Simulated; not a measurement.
Timings for B2H3Cl3: PBE, PBE0 and more

B2H3Cl3 has 8 atoms, and is taken here with a charge of +1 and with spin multiplicity 2. A run at the PBE0-D4/def2-TZVP level (191 basis functions) finished in 22 s, on 4 threads of an Arm Neoverse N1, building on an earlier run.

Neighbour distances: B–Cl 1.77 Å, B–B 1.80 Å, B–H 1.20 to 1.36 Å. Single points, computed with an electronic-structure code. Settings: def2-TZVP (191 functions); unrestricted; no search from other starts; started from an earlier run. Each one ran with 4 threads of an Arm Neoverse N1.

Method     Energy (hartree)  Wall time
PBE-D4     −1431.23647       15 s
r²SCAN-D4  −1431.74745       34 s
PBE0-D4    −1431.34066       22 s

No ratio to PBE-D4 is drawn for r²SCAN-D4 or PBE0-D4, because of a start from an earlier run.

The PBE0-D4 run was launched with:
    dft run in.yaml --threads 4 --pin off --events-out ev --progress --plain --max-ram 3916MiB

Times are wall-clock times, each measured once on a shared host, where other jobs can slow it. The program was a development build of December 2026, and later builds may differ in speed. The results hold for the settings shown, and need not be converged.
